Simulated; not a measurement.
# Timings for C2HNaP2: HF and r²SCAN

C2HNaP2 has 6 atoms, and is taken here as neutral and with spin multiplicity 1. A run at the r²SCAN-D4/def2-SVP level (84 basis functions) took 5.7 s, on 1 thread of an Intel Xeon at 2.5 GHz (Skylake/Cascade Lake).

Neighbour distances include: P–P 1.99 Å, Na–P 2.64 to 3.11 Å, C–P 2.01 to 2.08 Å, Na–C 2.28 to 2.93 Å. Single points, computed with an electronic-structure code. Each one ran with 1 thread of an Intel Xeon at 2.5 GHz (Skylake/Cascade Lake).
- r²SCAN-D4 (def2-SVP, 84 functions; no search from other starts): 5.7 s; energy −921.24601 hartree
- HF (STO-3G, 38 functions): 0.91 s; energy −908.87172 hartree

No cost ratio is given, since the runs differ in settings.

The r²SCAN-D4/def2-SVP run was launched with `dft run input.yaml --threads 1 --pin off --max-ram 2610MiB --events-out events.jsonl --progress --plain --runs-dir runs`.

Times are wall-clock times, each measured once on a shared host, where other jobs can slow it. The times of the program are those of a development build of December 2026. Unless noted, its times include a search for a lower state from other starts. The results hold for the settings shown, and need not be converged.
